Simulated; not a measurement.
BiTe2O at 2 levels of theory: results, times and hardware

The system is a crystal of composition BiTe2O. A run at the r²SCAN level (4 atoms, 12×12×12 k mesh) needed 80 s, on 1 thread of an Intel Xeon Platinum 8488C (Sapphire Rapids). Every run below took under five minutes.

Starting cell: 8 atoms, space group Pnnm, edges of 4.784, 9.558 and 4.834 Å, angles of 90°, 27.63 Å³ per atom. Relaxation of cell and atoms, run with an electronic-structure code. Settings: plane waves to 420 eV with PAW; a 4×2×4 k mesh; no spin polarisation. PBE took 81 s on 1 thread of an Intel Xeon Platinum 8259CL (Cascade Lake). Result: relaxed volume 26.29 Å³/atom, no gap.

Another cell: 4 atoms, space group Immm, edges of 6.643 Å, angles of 142.5°, 141.5° and 54.8°, 27.57 Å³ per atom. Single point with forces and stress, computed with an electronic-structure code. Settings: plane waves to 500 eV with PAW; a 12×12×12 k mesh; no spin polarisation. r²SCAN took 80 s on 1 thread of an Intel Xeon Platinum 8488C (Sapphire Rapids). Result: no gap, pressure −1.4 GPa, largest force 0.098 eV/Å.

The r²SCAN run was launched with:
    dft run input.yaml --threads 1 --pin off --max-ram 2560MiB --backend cpu --events-out ev --progress --plain --runs-dir out

Times are wall-clock times, each measured once on a shared host, where other jobs can slow it. The program was a development build of December 2026, and later builds may differ in speed. The results hold for the settings shown, and need not be converged.
